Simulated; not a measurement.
# How long does CCSD(T) take for C4O4Os?

C4O4Os (SMILES [O+]#[C][Os-4]([C]#[O+])([C]#[O+])[C]#[O+]) has 9 atoms, and is taken here as neutral and with spin multiplicity 1. A run at the CCSD(T)/def2-SVP level (144 basis functions) needed 93 s, on 8 threads of an AMD EPYC. Every run below took under five minutes.

Neighbour distances: Os–C 1.93 Å, C–O 1.14 Å. Single points, run with an electronic-structure code. Settings: core potential. Each one ran with 8 threads of an AMD EPYC.

| Method | Basis | Energy (hartree) | Correlation energy (hartree) | HOMO–LUMO gap (eV) | Dipole (D) | Wall time | Notes |
| --- | --- | --- | --- | --- | --- | --- | --- |
| BLYP-D4 | def2-TZVPP (304 functions) | −544.29092 | – | 1.93 | – | 9.1 s |  |
| revPBE-D4 | def2-TZVPP (304 functions) | −544.33031 | – | 1.95 | – | 6.5 s |  |
| B97M-V | def2-TZVPP (304 functions) | −544.22193 | – | 2.14 | – | 18 s |  |
| r²SCAN-D4 | def2-TZVPP (304 functions) | −544.15602 | – | 2.16 | 0.01 | 13 s | also forces |
| HSE06-D4 | def2-TZVPP (304 functions) | −543.79711 | – | 2.92 | – | 13 s |  |
| PBE0-D4 | def2-TZVPP (304 functions) | −543.81679 | – | 3.66 | – | 12 s |  |
| ωB97X-V | def2-TZVPP (304 functions) | −544.11243 | – | 7.60 | – | 23 s |  |
| PBE-QIDH | def2-TZVPP (304 functions) | −543.63343 | – | – | – | 24 s | 8 frozen orbitals |
| MP2 | def2-TZVPP (304 functions) | −543.19455 | −2.14621 | – | – | 40 s | 8 frozen orbitals |
| RPA@PBE | def2-TZVPP (304 functions) | −543.94269 | −3.02658 | – | – | 13 s | 8 frozen orbitals |
| CCSD(T) | def2-SVP (144 functions) | −542.15220 | −1.68012 | – | – | 93 s | 8 frozen orbitals |

On like hardware and at like settings, HSE06-D4/def2-TZVPP took about 2.0 times as long as revPBE-D4/def2-TZVPP, PBE-QIDH/def2-TZVPP about 3.6 times and RPA@PBE/def2-TZVPP about 2.0 times. No ratio to revPBE-D4/def2-TZVPP is drawn for some of the others, because of different settings or possibly different loads on the hosts.

The CCSD(T)/def2-SVP run was launched with `dft run in.yaml --threads 8 --pin off --events-out ev --progress --plain --max-ram 20889MiB`.

Times are wall-clock times, each measured once on a shared host, where other jobs can slow it. The times of the program are those of a development build of December 2026. Unless noted, its times include a search for a lower state from other starts. Results belong to these settings; their convergence is not shown here.
